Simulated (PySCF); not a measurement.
# The cost of calculations on CH10ClF3Si6

CH10ClF3Si6 (SMILES C[Si]1(F)[SiH](F)[SiH](F)[SiH]([SiH3])[SiH]1Cl) has 21 atoms, and is taken here as neutral and with spin multiplicity 1. A run at the B3LYP/def2-SVP level (232 basis functions) needed 29 s in PySCF, on 1 thread of an Intel Xeon 6975P-C (Granite Rapids). Every run below took under five minutes.

Neighbour distances include: Si–Cl 2.04 Å, Si–Si 2.33 to 2.37 Å, Si–F 1.63 to 1.64 Å, Si–C 1.90 Å. NMR calculation, run with PySCF 2.14.0 (with in-house routines). Settings: pcSseg-1 (286 functions); density fitting; continuum solvent, dichloromethane. mPW1PW91 took 85 s on 1 thread of an Intel Xeon 6975P-C (Granite Rapids). Result: mean C shielding 184.6 ppm, mean H shielding 28.11 ppm, HOMO–LUMO gap 5.11 eV.

The geometry is the same as above. Single point, computed with PySCF 2.14.0 (with in-house routines). Settings: def2-SVP (232 functions); density fitting; continuum solvent, dichloromethane. B3LYP took 29 s on 1 thread of an Intel Xeon 6975P-C (Granite Rapids). Result: energy −2540.20340 hartree, HOMO–LUMO gap 4.73 eV, dipole 2.40 D.

Each time is the wall time of a single run on a host shared with other jobs, which makes it rough. Results belong to these settings; their convergence is not shown here.
